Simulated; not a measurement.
# How long does CCSD(T) take for CH3GaOSi?

CH3GaOSi has 7 atoms, and is taken here as neutral and with spin multiplicity 1. A run at the CCSD(T)/def2-TZVP level (165 basis functions) took 43 s, on 2 threads of an Arm Neoverse V1. Every run below took under a minute.

Neighbour distances: Ga–O 1.83 Å, Si–O 1.67 Å, Si–C 1.92 Å, C–H 1.10 to 1.11 Å. Single points, computed with an electronic-structure code. Each one ran with 2 threads of an Arm Neoverse V1.
- PBE0 (def2-TZVPD, 201 functions; also forces): 6.9 s; energy −2329.07918 hartree, HOMO–LUMO gap 4.05 eV, dipole 1.87 D
- CCSD(T) (def2-TZVP, 165 functions; 16 frozen orbitals): 43 s; energy −2327.52508 hartree, correlation energy −0.75675 hartree

No cost ratio is given, since the runs differ in settings.

Another geometry was used too. Neighbour distances: Ga–O 1.78 Å, Si–O 1.62 Å, Si–C 1.93 Å, C–H 1.09 Å. Single point, computed with an electronic-structure code. Settings: def2-SVP (93 functions); no search from other starts. r²SCAN-D4 took 1.7 s on 2 threads of an Arm Neoverse V1. Result: energy −2328.99620 hartree.

The CCSD(T)/def2-TZVP run was launched with `dft run input.yaml --threads 2 --pin off --max-ram 4350MiB --events-out events.jsonl --progress --plain --runs-dir runs`.

Times are wall-clock times, each measured once on a host shared with other jobs, which makes it rough. The program was a development build of December 2026, and later builds may differ in speed. Unless noted, its times include a search for a lower state from other starts. Results belong to these settings; their convergence is not shown here.
